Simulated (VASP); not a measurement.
# ZnAl3: results and run times by method

The system is a crystal of composition ZnAl3. A run at the r²SCAN level (4 atoms, 7×7×7 k mesh) finished in 54 s in VASP, with 1 MPI rank on an AMD EPYC 7R13 (Zen 3). Every run below took under a minute.

Cell: 4 atoms, space group Pm-3m, edges of 3.969 Å, angles of 90°, 15.63 Å³ per atom. Single points, computed with VASP 6.6.1. Settings: a 7×7×7 k mesh.

| Method | Basis | Gap (eV) | Pressure (GPa) | Wall time | Hardware | Notes |
| --- | --- | --- | --- | --- | --- | --- |
| PBEsol | PAW (Al, Zn), 500 eV | none | 0.7 | 33 s | 1 MPI rank, Intel Xeon 6975P-C (Granite Rapids) | spin-polarised; also populations |
| r²SCAN | PAW (Al, Zn), 550 eV | none | −0.1 | 54 s | 1 MPI rank, AMD EPYC 7R13 (Zen 3) | no spin polarisation |

No ratio is drawn from the two times, since the runs differ in hardware and settings. The time of r²SCAN includes a first step with PBE, which took 11 s.

Each step of the r²SCAN run was launched with `mpirun -np 1 vasp_std > vasp.out`.

Times are wall-clock times, each measured once on a shared host, where other jobs can slow it. Results belong to these settings; their convergence is not shown here.
